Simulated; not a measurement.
# Si10Cl2: results and run times by method

The system is a slab of composition Si10Cl2. A relaxation of the atoms at the HSE06 level (12 atoms, 6×6×1 k mesh) took 3.2 min, on 4 threads of an Arm Neoverse V1. Every run below took under five minutes.

Starting cell: 12 atoms, edges of 3.840, 3.840 and 31.466 Å, angles of 90°, 90° and 60°. Relaxations of the atoms, run with an electronic-structure code. Further output: fields on a grid. Settings: no spin polarisation.

| Method | Basis | k mesh | Gap (eV) | Wall time | Hardware |
| --- | --- | --- | --- | --- | --- |
| PBE | PAW, 420 eV | 8×8×1 | 0.83 | 22 s | 4 threads, Arm Neoverse N1 |
| r²SCAN | PAW, 500 eV | 8×8×1 | 1.01 | 33 s | 4 threads, AMD EPYC 7R43 (Zen 3) |
| HSE06 | PAW, 420 eV | 6×6×1 | 1.40 | 3.2 min | 4 threads, Arm Neoverse V1 |

No ratio to PBE is drawn for r²SCAN or HSE06, since the runs differ in hardware and settings.

The HSE06 run was launched with `dft run input.yaml --threads 4 --pin off --max-ram 10240MiB --backend cpu --events-out ev --progress --plain --runs-dir out`.

Each time is the wall time of a single run on a shared host, where other jobs can slow it. The program was a development build of December 2026, and later builds may differ in speed. Gaps lie between the cell's highest filled and lowest empty level on the k mesh. Results belong to these settings; their convergence is not shown here.
